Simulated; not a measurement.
# AlSiH3F2 at 2 levels of theory: results, times and hardware

AlSiH3F2 has 7 atoms, and is taken here as neutral and with spin multiplicity 1. A run at the r²SCAN-D4/def2-SVP level (79 basis functions) took 2.5 s, on 1 thread of an AMD EPYC 7R43 (Zen 3). Every run below took under ten seconds.

Neighbour distances: Al–Si 2.41 Å, Si–F 1.65 Å, Al–F 1.67 Å, Al–H 1.57 Å. No bond of normal length joins AlSiHF2, H and H, which come within 0.82 Å. Single points, run with an electronic-structure code. Each run used 1 thread of an AMD EPYC 7R43 (Zen 3).
- r²SCAN-D4 (def2-SVP, 79 functions; no search from other starts): 2.5 s; energy −732.94473 hartree, HOMO–LUMO gap 1.05 eV
- HF (STO-3G, 31 functions): 0.22 s; energy −722.34718 hartree

No cost ratio is given, since the runs differ in settings.

The r²SCAN-D4/def2-SVP run was launched with `dft run input.yaml --threads 1 --pin off --max-ram 2610MiB --events-out events.jsonl --progress --plain --runs-dir runs`.

Times are wall-clock times, each measured once on a shared host, where other jobs can slow it. The program was a development build of December 2026, and later builds may differ in speed. Unless noted, its times include a search for a lower state from other starts. The results hold for the settings shown, and need not be converged.
